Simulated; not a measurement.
# Timings for GeSi2H6Cl2: HF and r²SCAN

GeSi2H6Cl2 (SMILES [SiH3][GeH]([Cl])[SiH2]Cl) has 11 atoms, and is taken here as neutral and with spin multiplicity 1. A run at the r²SCAN-D4/def2-SVP level (134 basis functions) needed 4.2 s, on 2 threads of an Arm Neoverse V2. Every run below took under ten seconds.

Neighbour distances include: Ge–Cl 2.15 Å, Ge–Si 2.38 Å, Si–Cl 2.02 Å, Ge–H 1.55 Å. Single points, computed with an electronic-structure code. Each run used 2 threads of an Arm Neoverse V2.
- r²SCAN-D4 (def2-SVP, 134 functions; no search from other starts): 4.2 s; energy −3579.23709 hartree, HOMO–LUMO gap 5.32 eV
- HF (STO-3G, 60 functions): 0.44 s; energy −3535.78081 hartree

No ratio is drawn from the two times, since the runs differ in settings.

The r²SCAN-D4/def2-SVP run was launched with `dft run input.yaml --threads 2 --pin off --max-ram 6090MiB --events-out events.jsonl --progress --plain --runs-dir runs`.

Times are wall-clock times, each measured once on a host shared with other jobs, which makes it rough. The times of the program are those of a development build of December 2026. Unless noted, its times include a search for a lower state from other starts. The results hold for the settings shown, and need not be converged.
